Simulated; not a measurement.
KBrF4 at 2 levels of theory: results, times and hardware

The system is a crystal of composition KBrF4. A relaxation of cell and atoms at the r²SCAN+rVV10 level (6 atoms, 4×4×6 k mesh) needed 1.9 min, on 2 threads of an AMD EPYC (Zen 3). Every run below took under ten minutes.

Starting cell: 6 atoms, space group Cmmm, edges of 5.238, 5.238 and 4.003 Å, angles of 90°, 90° and 93.1°, 18.28 Å³ per atom. Relaxation of cell and atoms, run with an electronic-structure code. Further output: fields on a grid. Settings: plane waves to 500 eV with PAW; a 4×4×6 k mesh; no spin polarisation. r²SCAN+rVV10 took 1.9 min on 2 threads of an AMD EPYC (Zen 3). Result: relaxed volume 17.76 Å³/atom, gap 0.23 eV.

Starting cell: 6 atoms, edges of 5.277, 5.209 and 4.018 Å, angles of 89.3°, 89.6° and 93.5°, 18.37 Å³ per atom. Relaxation of cell and atoms, computed with an electronic-structure code. Further output: fields on a grid. Settings: plane waves to 420 eV with PAW; a 4×4×4 k mesh; no spin polarisation. PBEsol took 6.3 min on 2 threads of an AMD EPYC (Zen 3). Result: relaxed volume 18.75 Å³/atom, gap 3.30 eV.

The r²SCAN+rVV10 run was launched with:
    dft run input.yaml --threads 2 --pin off --max-ram 2211MiB --backend cpu --events-out ev --progress --plain --runs-dir out

Each time is the wall time of a single run on a shared host, where other jobs can slow it. The program was a development build of December 2026, and later builds may differ in speed. Gaps are read on the k mesh, which can miss the band edges. Results belong to these settings; their convergence is not shown here.
